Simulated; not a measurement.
# How long does r²SCAN take for C2H3GeN?

C2H3GeN (SMILES C#C.[NH+]#[Ge-]) has 7 atoms, and is taken here as neutral and with spin multiplicity 1. A run at the r²SCAN-D4/def2-SVP level (89 basis functions) took 1.0 s, on 2 threads of an Arm Neoverse V2.

Neighbour distances: Ge–N 1.63 Å, C–C 1.20 Å, N–H 1.00 Å, C–H 1.05 Å. No bond of normal length joins C2H2 and GeNH, which come within 3.04 Å. Single points, computed with an electronic-structure code. Each run used 2 threads of an Arm Neoverse V2.
- r²SCAN-D4 (def2-SVP, 89 functions; no search from other starts): 1.0 s; energy −2209.20880 hartree
- HF (STO-3G, 36 functions): 0.12 s; energy −2181.87750 hartree

No cost ratio is given, since the runs differ in settings.

The r²SCAN-D4/def2-SVP run was launched with `dft run input.yaml --threads 2 --pin off --max-ram 4350MiB --events-out events.jsonl --progress --plain --runs-dir runs`.

Times are wall-clock times, each measured once on a shared host, where other jobs can slow it. The times of the program are those of a development build of December 2026. Unless noted, its times include a search for a lower state from other starts. Results belong to these settings; their convergence is not shown here.
